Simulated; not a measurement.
# C2H5BCl2: results and run times by method

C2H5BCl2 has 10 atoms, and is taken here with a charge of +1 and with spin multiplicity 2. A run at the CCSD(T)/def2-TZVPP level (247 basis functions) finished in 24 s, on one NVIDIA H100 GPU and 2 threads of an AMD EPYC 7R13 (Zen 3). Every run below took under five minutes.

Neighbour distances: B–Cl 1.75 Å, C–C 1.52 Å, B–C 1.56 Å, C–H 1.09 to 1.10 Å. Single points, run with an electronic-structure code. Settings: unrestricted.

| Method | Basis | Energy (hartree) | Correlation energy (hartree) | Wall time | Hardware | Notes |
| --- | --- | --- | --- | --- | --- | --- |
| PBE-D4 | def2-TZVPP (247 functions) | −1023.72404 | – | 27 s | 2 threads, AMD EPYC 7R13 (Zen 3) |  |
| r²SCAN-D4 | def2-TZVPP (247 functions) | −1024.11575 | – | 32 s | 2 threads, AMD EPYC 7R13 (Zen 3) |  |
| B3LYP-D4 | def2-TZVPP (247 functions) | −1024.28126 | – | 31 s | 2 threads, AMD EPYC 7R13 (Zen 3) |  |
| PBE0-D4 | def2-TZVPP (247 functions) | −1023.80160 | – | 27 s | 2 threads, AMD EPYC 7R13 (Zen 3) |  |
| ωB97M-V | def2-TZVPP (247 functions) | −1024.11731 | – | 85 s | 2 threads, AMD EPYC 7R13 (Zen 3) |  |
| B2PLYP | def2-TZVPP (247 functions) | −1023.86219 | – | 50 s | 2 threads, AMD EPYC 7R13 (Zen 3) | 13 frozen orbitals |
| MP2 | def2-QZVPP (461 functions) | −1022.97977 | −0.85283 | 17 s | 1 × NVIDIA H100 + 2 threads, AMD EPYC 7R13 (Zen 3) | 13 frozen orbitals |
| CCSD(T) | def2-TZVPP (247 functions) | −1022.99423 | −0.89746 | 24 s | 1 × NVIDIA H100 + 2 threads, AMD EPYC 7R13 (Zen 3) | 13 frozen orbitals |

No ratio to PBE-D4/def2-TZVPP is drawn for the higher levels, because of different hardware or settings or searches for a lower state. The T1 diagnostic reaches 0.046, so coupled cluster is less dependable here than usual.

The CCSD(T)/def2-TZVPP run was launched with `dft run in.yaml --threads 2 --pin off --events-out ev --progress --plain --max-ram 31744MiB --backend cuda --devices 0, --max-vram 18GiB`.

Each time is the wall time of a single run on a shared host, where other jobs can slow it. Other jobs may have used the GPU too. The times of the program are those of a development build of December 2026. Unless noted, its times include a search for a lower state from other starts. The results hold for the settings shown, and need not be converged.
